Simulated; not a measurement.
# The cost of calculations on CH5N

CH5N has 7 atoms, and is taken here as neutral and with spin multiplicity 3, which need not be its ground state. A run at the CCSDT(Q)/cc-pVDZ level (53 basis functions) needed 12 s, on one NVIDIA H100 GPU and 2 threads of an AMD EPYC 7R13 (Zen 3). Every run below took under a minute.

Neighbour distances: N–H 1.04 Å, C–H 1.09 Å. No bond of normal length joins CH4 and NH, which come within 1.30 Å. The geometry need not be a minimum. Single points, computed with an electronic-structure code. Settings: cc-pVDZ (53 functions).

| Method | Energy (hartree) | Correlation energy (hartree) | Dipole (D) | Wall time | Hardware | Notes |
| --- | --- | --- | --- | --- | --- | --- |
| PBE | −95.56762 | – | – | 0.97 s | 1 thread, AMD EPYC 7R13 (Zen 3) | unrestricted |
| r²SCAN | −95.64744 | – | 1.36 | 2.0 s | 1 thread, AMD EPYC 7R13 (Zen 3) | unrestricted; also forces |
| HF | −95.10325 | – | – | 0.34 s | 1 thread, AMD EPYC 7R13 (Zen 3) | unrestricted |
| B3LYP | −95.70611 | – | – | 1.1 s | 1 thread, AMD EPYC 7R13 (Zen 3) | unrestricted |
| ωB97M-V | −95.63383 | – | 1.33 | 4.9 s | 1 thread, AMD EPYC 7R13 (Zen 3) | unrestricted; also forces |
| ωB97X-V | −95.66345 | – | – | 4.3 s | 1 thread, AMD EPYC 7R13 (Zen 3) | unrestricted |
| B2PLYP | −95.59045 | – | – | 1.4 s | 1 thread, AMD EPYC 7R13 (Zen 3) | 2 frozen orbitals; unrestricted |
| RPA@PBE | −95.59883 | −0.51604 | – | 1.5 s | 1 thread, AMD EPYC 7R13 (Zen 3) | 2 frozen orbitals; unrestricted |
| SC-NEVPT2(4,4) | −95.38761 | – | – | 0.70 s | 1 thread, AMD EPYC 7R13 (Zen 3) | frozen core; restricted open-shell |
| CCSD(T) | −95.43382 | −0.33056 | – | 9.5 s | 1 thread, AMD EPYC 7R13 (Zen 3) | 2 frozen orbitals; unrestricted; also forces |
| CCSDT(Q) | −95.43502 | −0.33176 | – | 12 s | 1 × NVIDIA H100 + 2 threads, AMD EPYC 7R13 (Zen 3) | 2 frozen orbitals; unrestricted |

No ratio to PBE is drawn for the higher levels, because of different hardware or settings or searches for a lower state. CCSDT(Q) lies 1.20 millihartree below CCSD(T).

The CCSDT(Q) run was launched with `dft run in.yaml --threads 2 --pin off --events-out ev --progress --plain --max-ram 24576MiB --backend cuda --devices 0, --max-vram 18GiB`.

Times are wall-clock times, each measured once on a host shared with other jobs, which makes it rough. Other jobs may have used the GPU too. The times of the program are those of a development build of December 2026. Unless noted, its times include a search for a lower state from other starts. Results belong to these settings; their convergence is not shown here.
